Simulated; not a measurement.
# What BLYP and CCSD(T) cost for C2H6ClF3MoO2

C2H6ClF3MoO2 (SMILES C[O][Mo]([F])([F])([F])([Cl])[O]C) has 15 atoms, and is taken here as neutral and with spin multiplicity 1. A run at the CCSD(T)/def2-TZVPP level (399 basis functions) needed 44 s, on one NVIDIA H100 GPU and 4 threads of an AMD EPYC 7R13 (Zen 3).

Neighbour distances include: Mo–Cl 2.32 Å, Mo–F 1.86 Å, Mo–O 1.81 to 1.82 Å, C–O 1.40 Å. Single points, run with an electronic-structure code.

| Method | Basis | Energy (hartree) | Correlation energy (hartree) | HOMO–LUMO gap (eV) | Dipole (D) | Wall time | Hardware | Notes |
| --- | --- | --- | --- | --- | --- | --- | --- | --- |
| BLYP-D4 | def2-TZVPP (399 functions) | −1058.62083 | – | 2.82 | – | 3.0 s | 1 × NVIDIA H100 + 4 threads, AMD EPYC 7R13 (Zen 3) | core potential |
| revPBE-D4 | def2-TZVPP (399 functions) | −1058.52352 | – | 2.89 | – | 3.5 s | 1 × NVIDIA H100 + 4 threads, AMD EPYC 7R13 (Zen 3) | core potential |
| B97M-V | def2-TZVPP (399 functions) | −1058.41875 | – | 3.20 | – | 4.9 s | 1 × NVIDIA H100 + 4 threads, AMD EPYC 7R13 (Zen 3) | core potential |
| r²SCAN-D4 | def2-TZVPP (399 functions) | −1058.46568 | – | 3.14 | 4.30 | 4.5 s | 1 × NVIDIA H100 + 4 threads, AMD EPYC 7R13 (Zen 3) | core potential; also forces |
| HSE06-D4 | def2-TZVPP (399 functions) | −1057.92733 | – | 4.04 | – | 3.7 s | 1 × NVIDIA H100 + 4 threads, AMD EPYC 7R13 (Zen 3) | core potential |
| PBE0-D4 | def2-TZVPP (399 functions) | −1057.95930 | – | 4.81 | – | 3.7 s | 1 × NVIDIA H100 + 4 threads, AMD EPYC 7R13 (Zen 3) | core potential |
| r²SCAN0-D4 | def2-TZVPP (399 functions) | −1058.29044 | – | 5.00 | – | 4.2 s | 1 × NVIDIA H100 + 4 threads, AMD EPYC 7R13 (Zen 3) | core potential |
| PBE-QIDH | def2-TZVPP (399 functions) | −1057.72806 | – | – | – | 6.0 s | 1 × NVIDIA H100 + 4 threads, AMD EPYC 7R13 (Zen 3) | 12 frozen orbitals; core potential |
| MP2 | def2-QZVPP (730 functions) | −1057.27486 | −2.60107 | – | – | 6.5 s | 1 × NVIDIA H100 + 4 threads, AMD EPYC 7R13 (Zen 3) | 12 frozen orbitals; core potential |
| RPA@PBE | def2-TZVPP (399 functions) | −1058.05479 | −3.59304 | – | – | 4.9 s | 1 × NVIDIA H100 + 4 threads, AMD EPYC 7R13 (Zen 3) | 12 frozen orbitals; core potential |
| CCSD(T) | STO-3G (77 functions) | −4911.43868 | −0.61018 | – | – | 3.1 s | 4 threads, AMD EPYC 7R13 (Zen 3) | 26 frozen orbitals |
| CCSD(T) | def2-TZVPP (399 functions) | −1057.11260 | −2.48268 | – | – | 44 s | 1 × NVIDIA H100 + 4 threads, AMD EPYC 7R13 (Zen 3) | 12 frozen orbitals; core potential |

No ratio to BLYP-D4/def2-TZVPP is drawn for the higher levels, because of different hardware or settings or a GPU on a shared host.

The CCSD(T)/def2-TZVPP run was launched with `dft run in.yaml --threads 4 --pin off --events-out ev --progress --plain --max-ram 46080MiB --backend cuda --devices 0, --max-vram 37GiB`.

Each time is the wall time of a single run on a host shared with other jobs, which makes it rough. Other jobs may have used the GPU too. The times of the program are those of a development build of December 2026. Unless noted, its times include a search for a lower state from other starts. Results belong to these settings; their convergence is not shown here.
